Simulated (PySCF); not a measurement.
# C13H22: results and run times by method

C13H22 (SMILES C=CC(C)CC(C=C)CC(C)C=C) has 35 atoms, and is taken here as neutral and with spin multiplicity 1. An NMR calculation at the PBE0/6-31G* level (226 basis functions) needed 62 s in PySCF, on 1 thread of an Arm Neoverse V2.

Neighbour distances: C–C 1.32 to 1.54 Å, C–H 1.08 to 1.10 Å. NMR calculation, computed with PySCF 2.14.0 (with in-house routines). Settings: 6-31G* (226 functions); density fitting. PBE0 took 62 s on 1 thread of an Arm Neoverse V2. Result: mean C shielding 118.8 ppm, mean H shielding 29.26 ppm, HOMO–LUMO gap 7.21 eV.

Neighbour distances: C–C 1.32 to 1.54 Å, C–H 1.08 to 1.10 Å. Single point, computed with PySCF 2.14.0 (with in-house routines). Settings: 6-31G* (226 functions); density fitting. OPBE took 63 s on 1 thread of an Arm Neoverse V2. Result: energy −508.31976 hartree, HOMO–LUMO gap 5.43 eV, dipole 0.46 D.

Times are wall-clock times, each measured once on a shared host, where other jobs can slow it. The results hold for the settings shown, and need not be converged.
